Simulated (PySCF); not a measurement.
The cost of calculations on C7H12F2O

C7H12F2O (SMILES CC(=O)C(F)(F)CC(C)C) has 22 atoms, and is taken here as neutral and with spin multiplicity 1. A run at the PBE0/def2-SVP level (200 basis functions) finished in 39 s in PySCF, on 1 thread of an AMD EPYC.

Neighbour distances: C–F 1.36 to 1.37 Å, C–O 1.20 Å, C–C 1.49 to 1.56 Å, C–H 1.09 to 1.10 Å. Single point, run with PySCF 2.14.0 (with in-house routines). Settings: def2-SVP (200 functions); density fitting. PBE0 took 39 s on 1 thread of an AMD EPYC. Result: energy −547.88252 hartree, HOMO–LUMO gap 6.58 eV, dipole 1.40 D.

The geometry is the same as above. NMR calculation, run with PySCF 2.14.0 (with in-house routines). Settings: 6-31G* (164 functions); density fitting. KT2 took 79 s on 1 thread of an AMD EPYC. Result: mean C shielding 132.3 ppm, mean H shielding 30.77 ppm, HOMO–LUMO gap 3.98 eV.

Each time is the wall time of a single run on a host shared with other jobs, which makes it rough. The results hold for the settings shown, and need not be converged.
